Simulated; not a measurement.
# What PBE and r²SCAN cost for RhN3H9Cl3

The system is a periodic cell of composition RhN3H9Cl3. A run at the r²SCAN level (32 atoms, 5×3×4 k mesh) finished in 82 s, on 1 thread of an Intel Xeon 6975P-C (Granite Rapids). Every run below took under five minutes.

Cell: 32 atoms, space group P2_1/m, edges of 5.589, 9.870 and 7.046 Å, angles of 90°, 93.3° and 90°, 12.13 Å³ per atom. Single points with forces, stress, populations and field gradients, run with an electronic-structure code. Settings: a 5×3×4 k mesh; no spin polarisation. Hardware for each run: 1 thread of an Intel Xeon 6975P-C (Granite Rapids).

| Method | Basis | Gap (eV) | Pressure (GPa) | Largest force (eV/Å) | Wall time |
| --- | --- | --- | --- | --- | --- |
| PBE | PAW, 420 eV | 2.57 | −0.3 | 0.253 | 42 s |
| r²SCAN | PAW, 500 eV | 2.99 | −2.2 | 0.441 | 82 s |

No ratio is drawn from the two times, since the runs differ in settings.

The r²SCAN run was launched with `dft run input.yaml --threads 1 --pin off --max-ram 2560MiB --backend cpu --events-out ev --progress --plain --runs-dir out`.

Each time is the wall time of a single run on a shared host, where other jobs can slow it. The program was a development build of December 2026, and later builds may differ in speed. Gaps are read on the k mesh, which can miss the band edges. Results belong to these settings; their convergence is not shown here.
